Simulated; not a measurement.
# What LDA and r²SCAN cost for BiF3

The system is a crystal of composition BiF3. A relaxation of cell and atoms at the r²SCAN level (4 atoms, 6×6×6 k mesh) finished in 14 s, on 1 thread of an Intel Xeon 6975P-C (Granite Rapids). Every run below took under a minute.

Starting cell: 4 atoms, space group Pm-3m, edges of 4.517 Å, angles of 90°, 23.05 Å³ per atom. Relaxation of cell and atoms, computed with an electronic-structure code. Settings: plane waves to 500 eV with PAW; a 6×6×6 k mesh; no spin polarisation. r²SCAN took 14 s on 1 thread of an Intel Xeon 6975P-C (Granite Rapids). Result: relaxed volume 23.19 Å³/atom, gap 3.55 eV.

Starting cell: 4 atoms, space group Pm-3m, edges of 4.463 Å, angles of 90°, 22.22 Å³ per atom. Relaxation of cell and atoms, run with an electronic-structure code. Settings: plane waves to 420 eV with PAW; a 6×6×6 k mesh; no spin polarisation. LDA took 9.7 s on 1 thread of an Arm Neoverse V1. Result: relaxed volume 22.33 Å³/atom, gap 2.86 eV.

The r²SCAN run was launched with `dft run input.yaml --threads 1 --pin off --max-ram 2560MiB --backend cpu --events-out ev --progress --plain --runs-dir out`.

Each time is the wall time of a single run on a host shared with other jobs, which makes it rough. The times of the program are those of a development build of December 2026. Gaps are read on the k mesh, which can miss the band edges. The results hold for the settings shown, and need not be converged.
